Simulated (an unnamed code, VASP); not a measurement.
# Timings for Li8Nb7O24: PBE, HSE06 and more

The system is a supercell of composition Li8Nb7O24 with a charge of −4 per cell. A run at the HSE06 level (39 atoms, 1×1×1 shifted k mesh) finished in 90 s in the unnamed code, on 8 threads of an Intel Xeon Platinum 8488C (Sapphire Rapids).

Cell: 39 atoms, edges of 5.550, 11.101 and 11.101 Å, angles of 55.7°, 11.18 Å³ per atom. Single points with forces, run with the unnamed code. Settings: spin-polarised; total moment held. Each one ran with 8 threads of an Intel Xeon Platinum 8488C (Sapphire Rapids).

| Method | Basis | k mesh | Gap (eV) | Largest force (eV/Å) | Net moment (μB) | Wall time |
| --- | --- | --- | --- | --- | --- | --- |
| PBE | PAW (an earlier set), 420 eV | 2×2×2 shifted | 0.87 | 0.059 | 1.00 | 20 s |
| r²SCAN | PAW (an earlier set), 500 eV | 1×1×1 shifted | 1.50 | 0.526 | 1.00 | 20 s |
| HSE06 | PAW (an earlier set), 420 eV | 1×1×1 shifted | 2.78 | 1.068 | 1.00 | 90 s |

No ratio to PBE is drawn for r²SCAN or HSE06, since the runs differ in settings.

Cell: 39 atoms, edges of 5.550, 11.101 and 11.101 Å, angles of 55.7°, 11.18 Å³ per atom. Its atoms' positions may differ from those above. Single points with forces, stress and populations, computed with VASP 6.6.1. Settings: a 1×1×1 k mesh; spin-polarised; total moment held.

| Method | Basis | Largest force (eV/Å) | Net moment (μB) | Hardware | Notes |
| --- | --- | --- | --- | --- | --- |
| PBE | PAW (Li_sv, Nb_sv, O), 650 eV | 0.065 | 1.00 | 1 MPI rank, Intel Xeon | also fields on a grid |
| r²SCANh | PAW (Li_sv, Nb_sv, O), 720 eV | 0.948 | 1.00 | 1 × NVIDIA H100 + 4 MPI ranks, AMD EPYC 7R13 (Zen 3) | PRECFOCK = Fast |

The HSE06 run was launched with `dft run input.yaml --threads 8 --pin off --max-ram 19783MiB --backend cpu --events-out ev --progress --plain --runs-dir out`.

Each time is the wall time of a single run on a shared host, where other jobs can slow it. The times of the unnamed code are those of a development build of December 2026. With spin, its times can include a search for a lower state. Gaps lie between the cell's highest filled and lowest empty level on the k mesh. The 1×1×1 and 2×2×2 meshes are coarse, and a denser one would cost more. Results belong to these settings; their convergence is not shown here.
